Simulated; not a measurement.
# Sn2H2O3Cl2: results and run times by method

Sn2H2O3Cl2 has 9 atoms, and is taken here as neutral and with spin multiplicity 1. A run at the r²SCAN-D4/def2-SVP level (140 basis functions) needed 6.0 s, on 2 threads of an Intel Xeon at 2.5 GHz (Skylake/Cascade Lake). Every run below took under ten seconds.

Neighbour distances: Sn–Cl 2.25 to 2.33 Å, Sn–O 1.75 to 2.37 Å, O–H 0.96 Å. Single points, run with an electronic-structure code. Each one ran with 2 threads of an Intel Xeon at 2.5 GHz (Skylake/Cascade Lake).
- r²SCAN-D4 (def2-SVP, 140 functions; no search from other starts; core potential): 6.0 s; energy −1575.52788 hartree
- HF (STO-3G, 89 functions): 4.5 s; energy −13058.53860 hartree

No cost ratio is given, since the runs differ in settings.

The r²SCAN-D4/def2-SVP run was launched with `dft run input.yaml --threads 2 --pin off --max-ram 4350MiB --events-out events.jsonl --progress --plain --runs-dir runs`.

Times are wall-clock times, each measured once on a host shared with other jobs, which makes it rough. The program was a development build of December 2026, and later builds may differ in speed. Unless noted, its times include a search for a lower state from other starts. Results belong to these settings; their convergence is not shown here.
